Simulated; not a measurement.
# CaF2 at 3 levels of theory: results, times and hardware

The system is a periodic cell of composition CaF2. A run at the HSE06 level (96 atoms, 1×1×1 shifted k mesh) finished in 63 s, on one NVIDIA GB300 GPU and 8 threads of an Arm Neoverse V2. Every run below took under five minutes.

Cell: 96 atoms, space group Fm-3m, edges of 10.843 Å, angles of 90°, 13.28 Å³ per atom. Single points with forces, populations and analysis of states, run with an electronic-structure code. Settings: a 1×1×1 shifted k mesh; no spin polarisation; symmetry off. Hardware for each run: one NVIDIA GB300 GPU and 8 threads of an Arm Neoverse V2.

| Method | Basis | Gap (eV) | Wall time | Notes |
| --- | --- | --- | --- | --- |
| PBEsol | PAW, 420 eV | 7.77 | 14 s | also stress |
| r²SCAN | PAW, 500 eV | 8.61 | 17 s |  |
| HSE06 | PAW, 420 eV | 10.05 | 63 s |  |

No ratio to PBEsol is drawn for r²SCAN or HSE06, since the runs differ in settings. From PBEsol to HSE06 the gap goes from 7.77 to 10.05 eV.

Each time is the wall time of a single run on a host shared with other jobs, which makes it rough. Other jobs may have used the GPU too. The program was a development build of December 2026, and later builds may differ in speed. Gaps are read on the k mesh, which can miss the band edges. Results belong to these settings; their convergence is not shown here.
